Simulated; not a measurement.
# The cost of calculations on CH4BFSi

CH4BFSi has 8 atoms, and is taken here as neutral and with spin multiplicity 1. A run at the CCSD(T)/def2-TZVPP level (191 basis functions) took 50 s, on 2 threads of an Arm Neoverse V1.

Neighbour distances include: Si–C 1.66 Å, B–F 1.29 Å, B–C 1.35 Å, Si–H 1.48 Å. No bond of normal length joins CH2BFSi and H2, which come within 3.04 Å. Single points, computed with an electronic-structure code. Settings: def2-TZVPP (191 functions). Hardware for each run: 2 threads of an Arm Neoverse V1.
- PBE-D4: 1.8 s; energy −454.35517 hartree
- r²SCAN-D4: 3.3 s; energy −454.58368 hartree
- B3LYP-D4: 2.4 s; energy −454.73655 hartree
- PBE0-D4: 2.6 s; energy −454.38698 hartree, HOMO–LUMO gap 4.19 eV
- ωB97M-V: 8.0 s; energy −454.60982 hartree
- CCSD(T) (8 frozen orbitals): 50 s; energy −453.93661 hartree, correlation energy −0.68933 hartree

With matching settings and hardware, r²SCAN-D4 took about 1.8 times as long as PBE-D4, ωB97M-V about 4.5 times and CCSD(T) about 28 times.

The CCSD(T) run was launched with `dft run in.yaml --threads 2 --pin off --events-out ev --progress --plain --max-ram 4352MiB`.

Each time is the wall time of a single run on a shared host, where other jobs can slow it. The times of the program are those of a development build of December 2026. Unless noted, its times include a search for a lower state from other starts. The results hold for the settings shown, and need not be converged.
